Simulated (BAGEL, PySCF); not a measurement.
# GeH2BrF at 4 levels of theory: results, times and hardware

GeH2BrF (SMILES [F][GeH2][Br]) has 5 atoms, and is taken here as neutral and with spin multiplicity 1. A run at the MP2/cc-pVTZ level (144 basis functions) took 7.5 s in PySCF, on 1 thread of an Intel Xeon 6975P-C (Granite Rapids). Every run below took under a minute.

Neighbour distances: Ge–Br 2.29 Å, Ge–F 1.73 Å, Ge–H 1.53 Å. Single points, computed with BAGEL 1.2.2. Settings: aug-cc-pVDZ (113 functions); density fitting with qzvpp-jkfit. Each run used 1 thread of an Arm Neoverse V1.

| Method | Energy (hartree) | HOMO–LUMO gap (eV) | Dipole (D) | Wall time |
| --- | --- | --- | --- | --- |
| HF | −4748.41934 | 12.70 | 2.47 | 4.5 s |
| B3LYP | −4752.30615 | 7.14 | 2.21 | 16 s |
| PBE0 | −4751.57677 | 7.71 | 2.22 | 16 s |

At the same numerical settings on the same kind of machine, PBE0 took about 3.5 times as long as HF.

The geometry is the same as above. Single point, computed with PySCF 2.14.0. Settings: cc-pVTZ (144 functions). MP2 (19 frozen orbitals) took 7.5 s on 1 thread of an Intel Xeon 6975P-C (Granite Rapids). Result: energy −4749.26668 hartree, correlation energy −0.67310 hartree.

The MP2/cc-pVTZ run was launched with `OMP_NUM_THREADS=1 python job.py`.

Each time is the wall time of a single run on a host shared with other jobs, which makes it rough. The results hold for the settings shown, and need not be converged.
